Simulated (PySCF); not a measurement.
# How long does PBE0 take for C8H11GaS?

C8H11GaS (SMILES c1cs[c]([Ga]2[CH2]CC[CH2]2)c1) has 21 atoms, and is taken here as neutral and with spin multiplicity 1. An NMR calculation at the PBE0/pcSseg-1 level (256 basis functions) finished in 60 s in PySCF, on 1 thread of an Arm Neoverse V2.

Neighbour distances: Ga–C 1.94 to 1.98 Å, C–S 1.71 to 1.73 Å, C–C 1.37 to 1.54 Å, C–H 1.09 to 1.11 Å. NMR calculations, run with PySCF 2.14.0 (with in-house routines). Settings: pcSseg-1 (256 functions); density fitting. Each one ran with 1 thread of an Arm Neoverse V2.
- PBE: 69 s; mean C shielding 98.5 ppm, mean H shielding 28.21 ppm, HOMO–LUMO gap 3.63 eV
- PBE0 (also field gradients): 60 s; mean C shielding 102.6 ppm, mean H shielding 28.34 ppm, HOMO–LUMO gap 5.56 eV

No ratio is drawn from the two times, since the runs differ in settings.

Times are wall-clock times, each measured once on a shared host, where other jobs can slow it. The results hold for the settings shown, and need not be converged.
